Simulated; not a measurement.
# CH4NNaSi at 2 levels of theory: results, times and hardware

CH4NNaSi (SMILES [Na][N]1C[SiH2]1) has 8 atoms, and is taken here as neutral and with spin multiplicity 1. A run at the r²SCAN-D4/def2-SVP level (81 basis functions) finished in 1.7 s, on 2 threads of an Arm Neoverse V1.

Neighbour distances include: Si–N 1.69 Å, Si–C 1.86 Å, Na–N 2.08 Å, C–N 1.47 Å. Single points, computed with an electronic-structure code. Each one ran with 2 threads of an Arm Neoverse V1.

| Method | Basis | Energy (hartree) | Wall time | Notes |
| --- | --- | --- | --- | --- |
| r²SCAN-D4 | def2-SVP (81 functions) | −546.66515 | 1.7 s | no search from other starts |
| HF | STO-3G (32 functions) | −538.84483 | 0.12 s |  |

No ratio is drawn from the two times, since the runs differ in settings.

The r²SCAN-D4/def2-SVP run was launched with `dft run input.yaml --threads 2 --pin off --max-ram 4350MiB --events-out events.jsonl --progress --plain --runs-dir runs`.

Times are wall-clock times, each measured once on a shared host, where other jobs can slow it. The program was a development build of December 2026, and later builds may differ in speed. Unless noted, its times include a search for a lower state from other starts. Results belong to these settings; their convergence is not shown here.
